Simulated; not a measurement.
# Timings for Si3H4: HF and r²SCAN

Si3H4 has 7 atoms, and is taken here with a charge of −1 and with spin multiplicity 2. A run at the r²SCAN-D4/def2-SVPD level (104 basis functions) took 2.2 s, on 2 threads of an Intel Xeon 6975P-C (Granite Rapids). Every run below took under ten seconds.

Neighbour distances: Si–Si 2.14 to 2.24 Å, Si–H 1.50 to 1.52 Å. No bond of normal length joins Si3H3 and H, which come within 2.10 Å. Single points, computed with an electronic-structure code. Settings: unrestricted. Hardware for each run: 2 threads of an Intel Xeon 6975P-C (Granite Rapids).

| Method | Basis | Energy (hartree) | Wall time | Notes |
| --- | --- | --- | --- | --- |
| r²SCAN-D4 | def2-SVPD (104 functions) | −870.45173 | 2.2 s | no search from other starts |
| HF | STO-3G (31 functions) | −858.74990 | 0.42 s |  |

No cost ratio is given, since the runs differ in settings. The highest filled level lies above zero in at least one run, where the extra charge is then held only by the finite basis. ⟨S²⟩ of the unrestricted determinant reaches 1.71, against 0.75 for a pure spin state.

The r²SCAN-D4/def2-SVPD run was launched with `dft run input.yaml --threads 2 --pin off --max-ram 4350MiB --events-out events.jsonl --progress --plain --runs-dir runs`.

Each time is the wall time of a single run on a shared host, where other jobs can slow it. The program was a development build of December 2026, and later builds may differ in speed. Unless noted, its times include a search for a lower state from other starts. The results hold for the settings shown, and need not be converged.
